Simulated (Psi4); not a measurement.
# Timings for SiNH4S: HF, MP3 and more

SiNH4S has 7 atoms, and is taken here with a charge of +1 and with spin multiplicity 1. A run at the MP3/6-311+G** level (106 basis functions) finished in 13 s in Psi4, on 1 thread of an Intel Xeon Platinum 8375C (Ice Lake). Every run below took under five minutes.

Neighbour distances: Si–S 2.12 Å, Si–N 1.72 Å, Si–H 1.48 Å, N–H 1.01 Å. Single points, run with Psi4 1.11. Settings: 6-311+G** (106 functions).

| Method | Energy (hartree) | Correlation energy (hartree) | HOMO–LUMO gap (eV) | Wall time | Hardware | Notes |
| --- | --- | --- | --- | --- | --- | --- |
| HF | −742.89980 | – | 6.50 | 8.1 s | 1 thread, Intel Xeon Platinum 8375C (Ice Lake) | also forces |
| ωB97M-V | −744.40455 | – | 3.88 | 2.2 min | 1 thread, Intel Xeon Platinum 8488C (Sapphire Rapids) |  |
| DSD-PBEP86 | −743.74115 | – | – | 23 s | 1 thread, Intel Xeon Platinum 8375C (Ice Lake) | 11 frozen orbitals; density fitting for correlation |
| MP2 | −743.28294 | −0.38315 | – | 8.1 s | 1 thread, Intel Xeon Platinum 8375C (Ice Lake) | 11 frozen orbitals |
| MP3 | −743.32029 | −0.42049 | – | 13 s | 1 thread, Intel Xeon Platinum 8375C (Ice Lake) | 11 frozen orbitals |

At the same numerical settings on the same kind of machine, MP3 took about 1.6 times as long as MP2.

The MP3 run was launched with `python h4nssi_ase.py`.

Each time is the wall time of a single run on a shared host, where other jobs can slow it. Results belong to these settings; their convergence is not shown here.
